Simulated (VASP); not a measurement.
# ReCu3: results and run times by method

The system is a crystal of composition ReCu3. A run at the r²SCAN level (4 atoms, 6×6×6 k mesh) finished in 76 s in VASP, with 1 MPI rank on an Intel Xeon. Every run below took under five minutes.

Starting cell: 4 atoms, space group Pm-3m, edges of 3.721 Å, angles of 90°, 12.88 Å³ per atom. Relaxation of cell and atoms, run with VASP 6.6.1. Settings: plane waves to 600 eV with PAW (Cu, Re); a 12×12×12 k mesh; no spin polarisation. PBE took 3.2 min with 1 MPI rank on an AMD EPYC 9R45 (Zen 5). Result: relaxed volume 12.83 Å³/atom, no gap.

Another cell: 4 atoms, space group Pm-3m, edges of 3.675 Å, angles of 90°, 12.40 Å³ per atom. Single point with fields on a grid, computed with VASP 6.6.1. Settings: plane waves to 660 eV with PAW (Cu, Re); a 6×6×6 k mesh; no spin polarisation. r²SCAN took 76 s with 1 MPI rank on an Intel Xeon. Result: no gap, pressure 0.5 GPa.

The time of r²SCAN includes a first step with PBE, which took 21 s.

Each step of the r²SCAN run was launched with `mpirun -np 1 vasp_std > vasp.out`.

Times are wall-clock times, each measured once on a shared host, where other jobs can slow it. The results hold for the settings shown, and need not be converged.
